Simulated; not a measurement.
C13H28MoO3 at 7 levels of theory: results, times and hardware

C13H28MoO3 has 45 atoms, and is taken here as neutral and with spin multiplicity 1. A run at the RPA@PBE/def2-SVP level (395 basis functions) needed 11 s, on one NVIDIA H100 GPU and 2 threads of an AMD EPYC 7R13 (Zen 3), building on an earlier run.

Neighbour distances include: Mo–O 1.88 Å, Mo–C 1.75 Å, C–O 1.44 Å, C–C 1.53 Å. Single points, run with an electronic-structure code. Settings: no search from other starts. Hardware for each run: one NVIDIA H100 GPU and 2 threads of an AMD EPYC 7R13 (Zen 3).

Method     Basis                      Energy (hartree)  Correlation energy (hartree)  HOMO–LUMO gap (eV)  Wall time  Notes
PBE-D4     def2-SVP (395 functions)   −804.80952        –                             4.02                8.5 s      core potential; started from an earlier run
r²SCAN-D4  def2-TZVP (704 functions)  −806.14746        –                             4.32                16 s       density fitting; core potential; started from an earlier run
HF         STO-3G (135 functions)     −4660.21600       –                             13.58               8.0 s
B3LYP-D4   def2-TZVP (704 functions)  −806.62636        –                             5.61                14 s       density fitting; core potential; started from an earlier run
PBE0-D4    def2-SVP (395 functions)   −804.83339        –                             6.09                10 s       core potential; started from an earlier run
MP2        def2-SVP (395 functions)   −803.05942        −2.90269                      –                   8.0 s      16 frozen orbitals; core potential; started from an earlier run
RPA@PBE    def2-SVP (395 functions)   −804.51688        −4.53293                      –                   11 s       16 frozen orbitals; core potential; started from an earlier run

No ratio to PBE-D4/def2-SVP is drawn for the higher levels, because of different settings or a start from an earlier run.

The RPA@PBE/def2-SVP run was launched with:
    dft run in.yaml --threads 2 --pin off --events-out ev --progress --plain --max-ram 32768MiB --backend cuda --devices 0, --max-vram 18GiB

Each time is the wall time of a single run on a host shared with other jobs, which makes it rough. Other jobs may have used the GPU too. The program was a development build of December 2026, and later builds may differ in speed. Results belong to these settings; their convergence is not shown here.
